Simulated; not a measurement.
# How long does r²SCAN take for C2H6BKO?

C2H6BKO has 11 atoms, and is taken here as neutral and with spin multiplicity 1. A run at the r²SCAN-D4/def2-SVP level (110 basis functions) needed 5.4 s, on 2 threads of an AMD EPYC (Zen 3). Every run below took under ten seconds.

Neighbour distances include: K–O 2.13 Å, K–C 2.93 to 3.08 Å, K–B 2.59 Å, C–O 1.42 Å. Single points, computed with an electronic-structure code. Each one ran with 2 threads of an AMD EPYC (Zen 3).

| Method | Basis | Energy (hartree) | Wall time | Notes |
| --- | --- | --- | --- | --- |
| r²SCAN-D4 | def2-SVP (110 functions) | −779.47513 | 5.4 s | no search from other starts |
| HF | STO-3G (39 functions) | −769.61345 | 0.81 s |  |

No cost ratio is given, since the runs differ in settings.

The r²SCAN-D4/def2-SVP run was launched with `dft run input.yaml --threads 2 --pin off --max-ram 4350MiB --events-out events.jsonl --progress --plain --runs-dir runs`.

Times are wall-clock times, each measured once on a host shared with other jobs, which makes it rough. The program was a development build of December 2026, and later builds may differ in speed. Unless noted, its times include a search for a lower state from other starts. Results belong to these settings; their convergence is not shown here.
